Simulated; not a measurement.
# How long does CCSD(T) take for C4H4ClF3?

C4H4ClF3 (SMILES CC=C(Cl)C(F)(F)F) has 12 atoms, and is taken here as neutral and with spin multiplicity 1. A run at the CCSD(T)/def2-SVP level (136 basis functions) finished in 28 s, on 4 threads of an Arm Neoverse V1.

Neighbour distances: C–Cl 1.73 Å, C–F 1.33 Å, C–C 1.34 to 1.51 Å, C–H 1.09 to 1.10 Å. Single points, computed with an electronic-structure code. Each run used 4 threads of an Arm Neoverse V1.
- MP2 (def2-TZVPP, 315 functions; 12 frozen orbitals): 8.1 s; energy −913.38899 hartree, correlation energy −1.57747 hartree
- CCSD(T) (def2-SVP, 136 functions; 12 frozen orbitals): 28 s; energy −912.40649 hartree, correlation energy −1.29908 hartree

No cost ratio is given, since the runs differ in settings.

Another geometry was used too. Neighbour distances: C–Cl 1.73 Å, C–F 1.34 Å, C–C 1.33 to 1.51 Å, C–H 1.08 to 1.09 Å. Single point, computed with an electronic-structure code. Settings: def2-SVP (136 functions); no search from other starts. r²SCAN-D4 took 1.8 s on 4 threads of an Arm Neoverse V1. Result: energy −913.82366 hartree.

The CCSD(T)/def2-SVP run was launched with `dft run input.yaml --threads 4 --pin off --max-ram 7830MiB --events-out events.jsonl --progress --plain --runs-dir runs`.

Each time is the wall time of a single run on a shared host, where other jobs can slow it. The program was a development build of December 2026, and later builds may differ in speed. Unless noted, its times include a search for a lower state from other starts. The results hold for the settings shown, and need not be converged.
